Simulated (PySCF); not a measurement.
Timings for C3GdN3: BP86, ωB97X and more

C3GdN3 has 7 atoms, and is taken here as neutral and with spin multiplicity 1. A run at the ωB97X level (117 basis functions) finished in 4.8 s in PySCF, on 2 threads of an AMD EPYC 9R45 (Zen 5), building on an earlier run. Every run below took under ten seconds.

Neighbour distances: Gd–N 2.23 Å, C–N 1.19 Å. Single points with forces, run with PySCF 2.14.0. Settings: Gd lcecp-1-SVP with ECP53, N def2-SVP, C def2-SVP (117 functions); density fitting; 7 f electrons in the core, outside the multiplicity; started from an earlier run. Each one ran with 2 threads of an AMD EPYC 9R45 (Zen 5).

Method  Energy (hartree)  HOMO–LUMO gap (eV)  Wall time
BP86    −314.32683        3.05                4.2 s
M06-L   −314.24484        3.91                5.5 s
HF      −312.28876        12.02               2.0 s
ωB97X   −314.20261        9.93                4.8 s

No ratio to BP86 is drawn for M06-L or ωB97X, because of a start from an earlier run.

The ωB97X run was launched with:
    OMP_NUM_THREADS=2 python run.py

Times are wall-clock times, each measured once on a shared host, where other jobs can slow it. The results hold for the settings shown, and need not be converged.
